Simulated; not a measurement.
C4H7Ga: results and run times by method

C4H7Ga has 12 atoms, and is taken here as neutral and with spin multiplicity 3, which need not be its ground state. A run at the PBE0-D4/def2-TZVP level (214 basis functions) needed 19 s, on 4 threads of an Intel Xeon Platinum 8259CL (Cascade Lake).

Neighbour distances: Ga–C 1.93 to 1.96 Å, C–C 1.22 Å, C–H 1.08 to 1.10 Å. Single points, computed with an electronic-structure code. Settings: def2-TZVP (214 functions); unrestricted; no search from other starts. Each run used 4 threads of an Intel Xeon Platinum 8259CL (Cascade Lake).

Method     Energy (hartree)  Wall time  Notes
PBE-D4     −2080.83550       4.1 s      started from an earlier run
r²SCAN-D4  −2081.23036       16 s       started from an earlier run
PBE0-D4    −2080.88041       19 s

No ratio to PBE-D4 is drawn for r²SCAN-D4 or PBE0-D4, because of different settings or a start from an earlier run.

The PBE0-D4 run was launched with:
    dft run in.yaml --threads 4 --pin off --events-out ev --progress --plain --max-ram 8704MiB

Times are wall-clock times, each measured once on a shared host, where other jobs can slow it. The program was a development build of December 2026, and later builds may differ in speed. Results belong to these settings; their convergence is not shown here.
